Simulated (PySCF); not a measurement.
# How long does B3LYP take for C2H8NSi?

C2H8NSi (SMILES CC[N][SiH3]) has 12 atoms, and is taken here as neutral and with spin multiplicity 2. A run at the B3LYP-D3(BJ)/def2-TZVP level (178 basis functions) needed 37 s in PySCF, on 1 thread of an Intel Xeon at 2.5 GHz. Every run below took under five minutes.

Neighbour distances include: Si–N 1.68 Å, C–N 1.39 Å, C–C 1.53 Å, Si–H 1.47 Å. Single points, computed with PySCF 2.14.0 (with in-house routines). Settings: def2-TZVP (178 functions); unrestricted; density fitting. Each one ran with 1 thread of an Intel Xeon at 2.5 GHz.

| Method | Energy (hartree) | Dipole (D) | Wall time |
| --- | --- | --- | --- |
| B3LYP-D3(BJ) | −425.31426 | 1.54 | 37 s |
| TPSSh | −425.30488 | 1.53 | 70 s |

No cost ratio is given, since the runs differ in settings.

Each time is the wall time of a single run on a host shared with other jobs, which makes it rough. Results belong to these settings; their convergence is not shown here.
